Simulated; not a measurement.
# How long does CCSD(T) take for C2H4BI?

C2H4BI (SMILES IC1BC1) has 8 atoms, and is taken here as neutral and with spin multiplicity 1. A run at the CCSD(T)/def2-TZVPP level (199 basis functions) finished in 2.0 min, on 2 threads of an Arm Neoverse V2.

Neighbour distances include: C–I 2.13 Å, C–C 1.53 Å, B–C 1.51 to 1.53 Å, C–H 1.08 to 1.09 Å. Single points, run with an electronic-structure code. Settings: core potential. Hardware for each run: 2 threads of an Arm Neoverse V2.

| Method | Basis | Energy (hartree) | Correlation energy (hartree) | HOMO–LUMO gap (eV) | Dipole (D) | Wall time | Notes |
| --- | --- | --- | --- | --- | --- | --- | --- |
| LDA | def2-TZVPP (199 functions) | −399.71008 | – | 3.05 | – | 1.5 s |  |
| BLYP-D4 | def2-TZVPP (199 functions) | −401.05127 | – | 3.17 | – | 2.6 s |  |
| B97M-V | def2-TZVPP (199 functions) | −401.15044 | – | 3.75 | – | 13 s |  |
| r²SCAN-D4 | def2-TZVPP (199 functions) | −401.19973 | – | 3.66 | 1.34 | 6.5 s | also forces |
| HSE06-D4 | def2-TZVPP (199 functions) | −401.02610 | – | 4.43 | – | 3.5 s |  |
| LC-ωPBE | def2-TZVPP (199 functions) | −401.10851 | – | 10.03 | – | 3.2 s |  |
| PBE0-D4 | def2-TZVPP (199 functions) | −401.03472 | – | 5.21 | – | 3.3 s |  |
| PBE-QIDH | def2-TZVPP (199 functions) | −400.85864 | – | – | – | 7.0 s | 7 frozen orbitals |
| MP2 | def2-QZVPP (373 functions) | −400.50948 | −1.12665 | – | – | 20 s | 7 frozen orbitals |
| RPA@PBE | def2-TZVPP (199 functions) | −400.67943 | −1.34095 | – | – | 7.0 s | 7 frozen orbitals |
| CCSD(T) | def2-TZVPP (199 functions) | −400.33148 | −0.95466 | – | – | 2.0 min | 7 frozen orbitals |

On like hardware and at like settings, PBE-QIDH/def2-TZVPP took about 4.7 times as long as LDA/def2-TZVPP, RPA@PBE/def2-TZVPP about 4.7 times and CCSD(T)/def2-TZVPP about 80 times. No ratio to LDA/def2-TZVPP is drawn for r²SCAN-D4/def2-TZVPP or MP2/def2-QZVPP, since the runs differ in settings.

The CCSD(T)/def2-TZVPP run was launched with `dft run in.yaml --threads 2 --pin off --events-out ev --progress --plain --max-ram 4352MiB`.

Times are wall-clock times, each measured once on a shared host, where other jobs can slow it. The program was a development build of December 2026, and later builds may differ in speed. Unless noted, its times include a search for a lower state from other starts. Results belong to these settings; their convergence is not shown here.
